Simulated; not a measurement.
# The cost of calculations on C2H5N

C2H5N (SMILES C.C#N) has 8 atoms, and is taken here as neutral and with spin multiplicity 1. A run at the CCSD(T)/def2-TZVPPD level (196 basis functions) needed 41 s, on 2 threads of an Arm Neoverse V1. Every run below took under a minute.

Neighbour distances: C–N 1.15 Å, C–H 1.07 to 1.09 Å. No bond of normal length joins CH4 and CHN, which come within 2.80 Å. Single points, run with an electronic-structure code. Each one ran with 2 threads of an Arm Neoverse V1.

| Method | Basis | Energy (hartree) | Correlation energy (hartree) | HOMO–LUMO gap (eV) | Wall time | Notes |
| --- | --- | --- | --- | --- | --- | --- |
| BLYP-D4 | def2-TZVPPD (196 functions) | −133.94973 | – | – | 1.7 s |  |
| PBE-D4 | def2-TZVPPD (196 functions) | −133.81453 | – | – | 1.4 s |  |
| B97M-V | def2-TZVPPD (196 functions) | −133.98296 | – | – | 5.5 s |  |
| r²SCAN-D4 | def2-TZVPPD (196 functions) | −133.90653 | – | – | 2.6 s |  |
| HF | STO-3G (20 functions) | −131.40213 | – | – | 0.10 s |  |
| B3LYP-D4 | def2-TZVPPD (196 functions) | −134.00732 | – | – | 2.2 s |  |
| HSE06-D4 | def2-TZVPPD (196 functions) | −133.81563 | – | – | 2.3 s |  |
| PBE0-D4 | def2-TZVPPD (196 functions) | −133.82369 | – | 10.47 | 2.0 s |  |
| B2PLYP | def2-TZVPPD (196 functions) | −133.88168 | – | – | 3.8 s | 3 frozen orbitals |
| MP2 | def2-QZVPPD (354 functions) | −133.70914 | −0.57623 | – | 13 s | 3 frozen orbitals |
| CCSD(T) | def2-TZVPPD (196 functions) | −133.71927 | −0.59225 | – | 41 s | 3 frozen orbitals |

On like hardware and at like settings, PBE0-D4/def2-TZVPPD took about 1.4 times as long as PBE-D4/def2-TZVPPD, B2PLYP/def2-TZVPPD about 2.7 times and CCSD(T)/def2-TZVPPD about 29 times. No ratio to PBE-D4/def2-TZVPPD is drawn for MP2/def2-QZVPPD, since the runs differ in settings.

The CCSD(T)/def2-TZVPPD run was launched with `dft run in.yaml --threads 2 --pin off --events-out ev --progress --plain --max-ram 5222MiB`.

Times are wall-clock times, each measured once on a shared host, where other jobs can slow it. The program was a development build of December 2026, and later builds may differ in speed. Unless noted, its times include a search for a lower state from other starts. The results hold for the settings shown, and need not be converged.
